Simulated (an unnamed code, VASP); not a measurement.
# How long does G₀W₀@PBE take for YVO4?

The system is a crystal of composition YVO4. A run at the G₀W₀@PBE level (12 atoms, 4×4×4 k mesh) finished in 5.2 min in the unnamed code, on 8 threads of an Arm Neoverse V1.

Cell: 12 atoms, space group I4_1/amd, edges of 5.940 Å, angles of 106.3°, 106.3° and 116.1°, 13.31 Å³ per atom. Single points, computed with the unnamed code. Settings: no spin polarisation.

| Method | Basis | k mesh | Gap (eV) | Pressure (GPa) | Largest force (eV/Å) | Wall time | Hardware | Notes |
| --- | --- | --- | --- | --- | --- | --- | --- | --- |
| PBE | PAW, 420 eV | 6×6×6 | 2.97 | 3.7 | 0.344 | 6.0 s | 8 threads, Arm Neoverse V1 | also forces, stress and bands on a path |
| r²SCAN | PAW, 500 eV | 4×4×4 | 3.34 | 0.0 | 0.002 | 5.7 s | 2 threads, Intel Xeon 6975P-C (Granite Rapids) | also forces and stress |
| HF | PAW, 420 eV | 4×4×4 | 13.31 | −3.4 | 2.087 | 1.9 min | 8 threads, Arm Neoverse V1 | also forces, stress and bands on a path |
| HSE06 | PAW, 420 eV | 4×4×4 | 4.49 | −2.1 | 0.515 | 95 s | 8 threads, Arm Neoverse V1 | also forces, stress and bands on a path |
| PBE0 | PAW, 420 eV | 4×4×4 | 5.26 | −2.2 | 0.521 | 96 s | 8 threads, Arm Neoverse V1 | also forces, stress, bands on a path and fields on a grid |
| G₀W₀@PBE | PAW, 420 eV | 4×4×4 | 5.14 | – | – | 5.2 min | 8 threads, Arm Neoverse V1 | 476 empty bands; screening to 120 eV; contour deformation |

No ratio to PBE is drawn for the higher levels, since the runs differ in hardware or settings. The 5.14 eV of G₀W₀@PBE is a quasiparticle gap; its starting point has 2.97 eV.

Starting cell: 12 atoms, space group I4_1/amd, edges of 5.935 Å, angles of 106.3°, 106.3° and 116°, 13.28 Å³ per atom. Relaxations of cell and atoms, computed with the unnamed code. Further output: fields on a grid. Settings: plane waves to 520 eV with PAW; no spin polarisation.

| Method | k mesh | Relaxed volume (Å³/atom) | Gap (eV) | Wall time | Hardware |
| --- | --- | --- | --- | --- | --- |
| PBEsol | 4×4×4 | 13.14 | 2.93 | 20 s | 4 threads, Intel Xeon Platinum 8488C (Sapphire Rapids) |
| r²SCAN | 4×4×4 | 13.31 | 3.34 | 47 s | 4 threads, Intel Xeon Platinum 8488C (Sapphire Rapids) |
| HSE06 | 3×3×3 | 13.24 | 4.59 | 3.5 min | 4 threads, Intel Xeon Platinum 8259CL (Cascade Lake) |

No ratio to PBEsol is drawn for r²SCAN or HSE06, because of different hardware or settings or possibly different numbers of steps. The cell relaxes to 13.31 Å³ per atom with r²SCAN, against 13.14 with PBEsol.

Another cell: 12 atoms, space group I4_1/amd, edges of 5.808 Å, angles of 106.3°, 106.3° and 116.1°, 12.44 Å³ per atom. Single points with forces and stress, run with VASP 6.6.1. Settings: no spin polarisation.

| Method | Basis | k mesh | Gap (eV) | Pressure (GPa) | Largest force (eV/Å) | Hardware | Notes |
| --- | --- | --- | --- | --- | --- | --- | --- |
| LDA | PAW (O, V_sv, Y_sv), 600 eV | 4×4×4 | 2.93 | 5.1 | 0.255 | 1 MPI rank, Intel Xeon | also fields on a grid |
| r²SCAN | PAW (O, V_sv, Y_sv), 660 eV | 4×4×4 | 3.44 | 12.0 | 0.246 | 1 MPI rank, Intel Xeon |  |
| HSE06 | PAW (O, V_sv, Y_sv), 520 eV | 3×3×3 | 4.58 | 9.5 | 0.319 | 1 MPI rank, AMD EPYC (Zen 5) | PRECFOCK = Fast; also fields on a grid |

The G₀W₀@PBE run was launched with `dft run input.yaml --threads 8 --pin off --max-ram 20275MiB --backend cpu --events-out ev --progress --plain --runs-dir out`.

Each time is the wall time of a single run on a shared host, where other jobs can slow it. The unnamed code was a development build of December 2026, and later builds may differ in speed. Gaps are read on the k mesh, which can miss the band edges. The results hold for the settings shown, and need not be converged.
